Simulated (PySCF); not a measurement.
# C6H7: results and run times by method

C6H7 (SMILES C#CC[CH+]C=C) has 13 atoms, and is taken here with a charge of +1 and with spin multiplicity 1. A TDDFT calculation at the PBE0/def2-SVPD level (176 basis functions) needed 16 s in PySCF, on 1 thread of an Arm Neoverse V2. Every run below took under a minute.

Neighbour distances: C–C 1.20 to 1.44 Å, C–H 1.05 to 1.11 Å. TDDFT calculations with polarisability, computed with PySCF 2.14.0 (with in-house routines). Settings: density fitting. Each run used 1 thread of an Arm Neoverse V2.

| Method | Basis | Lowest singlet excitation (eV) | HOMO–LUMO gap (eV) | Wall time | Notes |
| --- | --- | --- | --- | --- | --- |
| PBE | pcseg-1 (119 functions) | 1.35 | 1.22 | 11 s | 3 singlets and 5 triplets; Tamm–Dancoff |
| PBE0 | def2-SVPD (176 functions) | 2.07 | 3.01 | 16 s | 6 singlets and 2 triplets; also fields on a grid |

No ratio is drawn from the two times, since the runs differ in settings.

Each time is the wall time of a single run on a host shared with other jobs, which makes it rough. Results belong to these settings; their convergence is not shown here.
